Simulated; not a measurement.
# CH5AlCaO at 2 levels of theory: results, times and hardware

CH5AlCaO has 9 atoms, and is taken here as neutral and with spin multiplicity 1. A run at the r²SCAN-D4/def2-SVP level (95 basis functions) took 1.9 s, on 2 threads of an Arm Neoverse V2. Every run below took under ten seconds.

Neighbour distances include: Ca–Al 2.81 Å, Ca–O 2.63 Å, Ca–C 2.31 Å, Al–O 1.74 Å. Single points, run with an electronic-structure code. Hardware for each run: 2 threads of an Arm Neoverse V2.
- r²SCAN-D4 (def2-SVP, 95 functions; no search from other starts): 1.9 s; energy −1036.00525 hartree
- HF (STO-3G, 37 functions): 0.16 s; energy −1023.05885 hartree

No ratio is drawn from the two times, since the runs differ in settings.

The r²SCAN-D4/def2-SVP run was launched with `dft run input.yaml --threads 2 --pin off --max-ram 4350MiB --events-out events.jsonl --progress --plain --runs-dir runs`.

Times are wall-clock times, each measured once on a host shared with other jobs, which makes it rough. The program was a development build of December 2026, and later builds may differ in speed. Unless noted, its times include a search for a lower state from other starts. The results hold for the settings shown, and need not be converged.
